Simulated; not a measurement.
# How long does r²SCAN take for Ga?

The system is a crystal of composition Ga. A run at the r²SCAN level (4 atoms, 10×10×10 k mesh) took 1.7 min, on 1 thread of an Arm Neoverse V2. Every run below took under five minutes.

Cell: 4 atoms, space group P4_132, edges of 4.365 Å, angles of 90°, 20.80 Å³ per atom. Single points with forces, stress, bands on a path, DOS, Bader charges, populations and fields on a grid, run with an electronic-structure code. Settings: a 10×10×10 k mesh; no spin polarisation. Hardware for each run: 1 thread of an Arm Neoverse V2.

| Method | Basis | Gap (eV) | Pressure (GPa) | Wall time |
| --- | --- | --- | --- | --- |
| PBE | PAW, 420 eV | none | 0.0 | 72 s |
| r²SCAN | PAW, 500 eV | none | −2.8 | 1.7 min |

No cost ratio is given, since the runs differ in settings.

The r²SCAN run was launched with `dft run input.yaml --threads 1 --pin off --max-ram 2560MiB --backend cpu --events-out ev --progress --plain --runs-dir out`.

Times are wall-clock times, each measured once on a host shared with other jobs, which makes it rough. The times of the program are those of a development build of December 2026. Results belong to these settings; their convergence is not shown here.
